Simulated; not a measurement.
Timings for C8H4Al: PBE, CCSD(T) and more

C8H4Al has 13 atoms, and is taken here with a charge of −1 and with spin multiplicity 1. A run at the CCSD(T)/def2-SVPD level (216 basis functions) took 3.1 min, on 4 threads of an Arm Neoverse V1, building on an earlier run.

Neighbour distances: Al–C 1.98 Å, C–C 1.24 Å, C–H 1.08 Å. Single points, run with an electronic-structure code. Settings: no search from other starts. Hardware for each run: 4 threads of an Arm Neoverse V1.

Method     Basis                       Energy (hartree)  Correlation energy (hartree)  HOMO–LUMO gap (eV)  Wall time  Notes
PBE-D4     def2-SVPD (216 functions)   −548.72645        –                             5.48                4.9 s      started from an earlier run
r²SCAN-D4  def2-TZVPD (375 functions)  −549.45996        –                             5.87                15 s       started from an earlier run; also forces
HF         6-31G (93 functions)        −546.91762        –                             13.88               0.80 s
B3LYP-D4   6-31G (93 functions)        −549.48168        –                             7.38                2.4 s
PBE0-D4    def2-SVPD (216 functions)   −548.76062        –                             7.56                8.0 s      started from an earlier run
RPA@PBE    def2-SVPD (216 functions)   −548.43431        −1.73767                      –                   12 s       13 frozen orbitals; started from an earlier run
CCSD(T)    def2-SVPD (216 functions)   −547.97533        −1.21368                      –                   3.1 min    13 frozen orbitals; started from an earlier run

No ratio to PBE-D4/def2-SVPD is drawn for the higher levels, because of different settings or a start from an earlier run.

The CCSD(T)/def2-SVPD run was launched with:
    dft run in.yaml --threads 4 --pin off --events-out ev --progress --plain --max-ram 4787MiB

Times are wall-clock times, each measured once on a host shared with other jobs, which makes it rough. The program was a development build of December 2026, and later builds may differ in speed. The results hold for the settings shown, and need not be converged.
